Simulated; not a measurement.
W18Se35S: results and run times by method

The system is a supercell of composition W18Se35S with a charge of +1 per cell. A run at the HSE06 level (54 atoms, 1×1×1 shifted k mesh) needed 2.4 min, on one NVIDIA H100 GPU and 2 threads of an AMD EPYC 7R13 (Zen 3), building on an earlier run. Every run below took under five minutes.

Cell: 54 atoms, edges of 9.750, 9.750 and 12.826 Å, angles of 90°, 90° and 120°, 19.55 Å³ per atom. Single points with forces, run with an electronic-structure code. Settings: a 1×1×1 shifted k mesh; spin-polarised; total moment held. Each one ran with one NVIDIA H100 GPU and 2 threads of an AMD EPYC 7R13 (Zen 3).

Method  Basis                         Gap (eV)  Largest force (eV/Å)  Net moment (μB)  Wall time  Notes
PBE     PAW (an earlier set), 550 eV  0.05      0.036                 1.00             11 s
r²SCAN  PAW (an earlier set), 500 eV  0.08      0.405                 1.00             18 s
HSE06   PAW (an earlier set), 420 eV  –         0.584                 –                2.4 min    started from an earlier run; also populations, field gradients and analysis of states

No ratio to PBE is drawn for r²SCAN or HSE06, since the runs differ in settings. At one k point in this cell, the results of HSE06 may be off.

Times are wall-clock times, each measured once on a shared host, where other jobs can slow it. Other jobs may have used the GPU too. The program was a development build of December 2026, and later builds may differ in speed. With spin, its times can include a search for a lower state. Gaps lie between the cell's highest filled and lowest empty level on the k mesh. The 1×1×1 mesh is coarse, and a denser one would cost more. The results hold for the settings shown, and need not be converged.
